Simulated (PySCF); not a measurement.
# What BLYP and PBE0 cost for C7H7F

C7H7F (SMILES FC1CC12C=CC=C2) has 15 atoms, and is taken here as neutral and with spin multiplicity 1. A TDDFT calculation at the PBE0/def2-SVPD level (219 basis functions) needed 30 s in PySCF, on 1 thread of an Intel Xeon 6975P-C (Granite Rapids). Every run below took under a minute.

Neighbour distances: C–F 1.36 Å, C–C 1.34 to 1.52 Å, C–H 1.07 to 1.08 Å. TDDFT calculations with polarisability, computed with PySCF 2.14.0 (with in-house routines). Settings: density fitting. Each one ran with 1 thread of an Intel Xeon 6975P-C (Granite Rapids).

| Method | Basis | Lowest singlet excitation (eV) | HOMO–LUMO gap (eV) | Wall time | Notes |
| --- | --- | --- | --- | --- | --- |
| BLYP | ANO-RCC-VDZP (147 functions) | 4.51 | 3.61 | 55 s | 3 singlets and 2 triplets |
| PBE0 | def2-SVPD (219 functions) | 4.79 | 5.55 | 30 s | 6 singlets and 2 triplets; also fields on a grid |

No cost ratio is given, since the runs differ in settings.

Times are wall-clock times, each measured once on a shared host, where other jobs can slow it. Results belong to these settings; their convergence is not shown here.
